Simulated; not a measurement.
# What PBE and CCSD(T) cost for Si2H6O2Cl2

Si2H6O2Cl2 has 12 atoms, and is taken here as neutral and with spin multiplicity 1. A run at the CCSD(T)/def2-TZVPP level (314 basis functions) needed 13 s, on one NVIDIA H100 GPU and 4 threads of an AMD EPYC 7R13 (Zen 3). Every run below took under a minute.

Neighbour distances include: Si–Cl 2.06 Å, Si–Si 2.33 Å, Si–O 1.64 Å, Si–H 1.48 to 1.49 Å. No bond of normal length joins Si2H4OCl2 and H2O, which come within 1.97 Å. The geometry need not be a minimum. Single points, run with an electronic-structure code.

| Method | Basis | Energy (hartree) | Correlation energy (hartree) | HOMO–LUMO gap (eV) | Wall time | Hardware | Notes |
| --- | --- | --- | --- | --- | --- | --- | --- |
| BLYP-D4 | def2-TZVPP (314 functions) | −1653.70332 | – | – | 4.8 s | 1 × NVIDIA H100 + 4 threads, AMD EPYC 7R13 (Zen 3) |  |
| PBE-D4 | def2-TZVPP (314 functions) | −1652.89550 | – | – | 4.2 s | 1 × NVIDIA H100 + 4 threads, AMD EPYC 7R13 (Zen 3) |  |
| B97M-V | def2-TZVPP (314 functions) | −1653.29413 | – | – | 8.0 s | 1 × NVIDIA H100 + 4 threads, AMD EPYC 7R13 (Zen 3) |  |
| r²SCAN-D4 | def2-TZVPP (314 functions) | −1653.54323 | – | – | 5.5 s | 1 × NVIDIA H100 + 4 threads, AMD EPYC 7R13 (Zen 3) |  |
| HF | STO-3G (52 functions) | −1631.65420 | – | – | 0.36 s | 4 threads, AMD EPYC 7R13 (Zen 3) |  |
| B3LYP-D4 | def2-TZVPP (314 functions) | −1653.81953 | – | – | 5.5 s | 1 × NVIDIA H100 + 4 threads, AMD EPYC 7R13 (Zen 3) |  |
| PBE0-D4 | def2-TZVPP (314 functions) | −1653.02793 | – | 8.26 | 6.0 s | 1 × NVIDIA H100 + 4 threads, AMD EPYC 7R13 (Zen 3) |  |
| ωB97M-V | def2-TZVPP (314 functions) | −1653.58775 | – | – | 8.5 s | 1 × NVIDIA H100 + 4 threads, AMD EPYC 7R13 (Zen 3) |  |
| PBE-QIDH | def2-TZVPP (314 functions) | −1652.66573 | – | – | 9.0 s | 1 × NVIDIA H100 + 4 threads, AMD EPYC 7R13 (Zen 3) | 22 frozen orbitals |
| MP2 | def2-QZVPP (574 functions) | −1651.64528 | −1.22593 | – | 8.5 s | 1 × NVIDIA H100 + 4 threads, AMD EPYC 7R13 (Zen 3) | 22 frozen orbitals |
| RPA@PBE | def2-TZVPP (314 functions) | −1652.13223 | −1.84504 | – | 8.0 s | 1 × NVIDIA H100 + 4 threads, AMD EPYC 7R13 (Zen 3) | 22 frozen orbitals |
| CCSD(T) | def2-TZVPP (314 functions) | −1651.60329 | −1.23478 | – | 13 s | 1 × NVIDIA H100 + 4 threads, AMD EPYC 7R13 (Zen 3) | 22 frozen orbitals |

No ratio to PBE-D4/def2-TZVPP is drawn for the higher levels, because of different settings or a GPU on a shared host.

The CCSD(T)/def2-TZVPP run was launched with `dft run in.yaml --threads 4 --pin off --events-out ev --progress --plain --max-ram 66560MiB --backend cuda --devices 0, --max-vram 37GiB`.

Times are wall-clock times, each measured once on a host shared with other jobs, which makes it rough. Other jobs may have used the GPU too. The program was a development build of December 2026, and later builds may differ in speed. Unless noted, its times include a search for a lower state from other starts. The results hold for the settings shown, and need not be converged.
